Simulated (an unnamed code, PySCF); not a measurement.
C5H9Br at 3 levels of theory: results, times and hardware

C5H9Br (SMILES CC(C)C=CBr) has 15 atoms, and is taken here as neutral and with spin multiplicity 1.

Neighbour distances: C–Br 1.90 Å, C–C 1.32 to 1.53 Å, C–H 1.08 to 1.10 Å. Single points, computed with the unnamed code. Each run used 4 threads of an Arm Neoverse V1.

Method     Basis                     Energy (hartree)  Wall time  Notes
r²SCAN-D4  def2-SVP (147 functions)  −2769.49943       2.1 s      no search from other starts
HF         STO-3G (52 functions)     −2736.91581       0.20 s

No ratio is drawn from the two times, since the runs differ in settings.

Another geometry was used too. Neighbour distances: C–Br 1.89 Å, C–C 1.33 to 1.53 Å, C–H 1.09 to 1.10 Å. Single point, computed with PySCF 2.14.0 (with in-house routines). Settings: def2-TZVP (257 functions); density fitting; continuum solvent, chloroform; B3LYP. Result: energy −2770.19759 hartree, HOMO–LUMO gap 6.66 eV, dipole 2.03 D.

The r²SCAN-D4/def2-SVP run was launched with:
    dft run input.yaml --threads 4 --pin off --max-ram 7830MiB --events-out events.jsonl --progress --plain --runs-dir runs

Each time is the wall time of a single run on a shared host, where other jobs can slow it. The times of the unnamed code are those of a development build of December 2026. Unless noted, its times include a search for a lower state from other starts. Results belong to these settings; their convergence is not shown here.
